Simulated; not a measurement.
# C2H7AlB at 2 levels of theory: results, times and hardware

C2H7AlB has 11 atoms, and is taken here as neutral and with spin multiplicity 2. A run at the r²SCAN-D4/def2-SVP level (95 basis functions) needed 3.6 s, on 2 threads of an Intel Xeon Platinum 8488C (Sapphire Rapids).

Neighbour distances include: Al–C 2.06 Å, Al–B 2.43 Å, C–C 1.31 Å, B–C 1.64 Å. Single points, computed with an electronic-structure code. Settings: unrestricted. Each one ran with 2 threads of an Intel Xeon Platinum 8488C (Sapphire Rapids).
- r²SCAN-D4 (def2-SVP, 95 functions; no search from other starts): 3.6 s; energy −347.32875 hartree
- HF (STO-3G, 31 functions): 0.73 s; energy −342.12463 hartree

No cost ratio is given, since the runs differ in settings. ⟨S²⟩ of the unrestricted determinant reaches 0.92, against 0.75 for a pure spin state.

The r²SCAN-D4/def2-SVP run was launched with `dft run input.yaml --threads 2 --pin off --max-ram 4350MiB --events-out events.jsonl --progress --plain --runs-dir runs`.

Each time is the wall time of a single run on a shared host, where other jobs can slow it. The program was a development build of December 2026, and later builds may differ in speed. Unless noted, its times include a search for a lower state from other starts. Results belong to these settings; their convergence is not shown here.
